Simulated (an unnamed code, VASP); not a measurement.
How long does r²SCANh take for Si16C15?

The system is a supercell of composition Si16C15 with a charge of +2 per cell. A run at the r²SCANh level (31 atoms, 1×1×1 k mesh) took 4.8 min in VASP, with 1 MPI rank on an Intel Xeon.

Cell: 31 atoms, edges of 7.586 Å, angles of 109.5°, 10.84 Å³ per atom. Single points with forces and stress, computed with VASP 6.6.1. Settings: a 1×1×1 k mesh; no spin polarisation.

Method   Basis                Largest force (eV/Å)  Wall time  Hardware                                                 Notes
PBE      PAW (C, Si), 520 eV  0.022                 64 s       1 MPI rank, Intel Xeon Platinum 8481C (Sapphire Rapids)
r²SCANh  PAW (C, Si), 580 eV  0.140                 4.8 min    1 MPI rank, Intel Xeon                                   PRECFOCK = Fast; also fields on a grid

No ratio is drawn from the two times, since the runs differ in hardware and settings. The time of r²SCANh includes a first step with PBE, which took 52 s.

Cell: 31 atoms, edges of 7.586 Å, angles of 109.5°, 10.84 Å³ per atom. Its atoms' positions may differ from those above. Single points with forces, run with the unnamed code. Settings: no spin polarisation. Each one ran with 8 threads of an Arm Neoverse V2.

Method  Basis                         k mesh         Gap (eV)  Largest force (eV/Å)
PBE     PAW (an earlier set), 420 eV  2×2×2 shifted  2.31      0.091
r²SCAN  PAW (an earlier set), 500 eV  1×1×1 shifted  3.28      0.168

Each step of the r²SCANh run was launched with:
    mpirun -np 1 vasp_gam > vasp.out

Times are wall-clock times, each measured once on a shared host, where other jobs can slow it. The unnamed code was a development build of December 2026. Gaps lie between the cell's highest filled and lowest empty level on the k mesh. The 1×1×1 mesh is coarse, and a denser one would cost more. The results hold for the settings shown, and need not be converged.
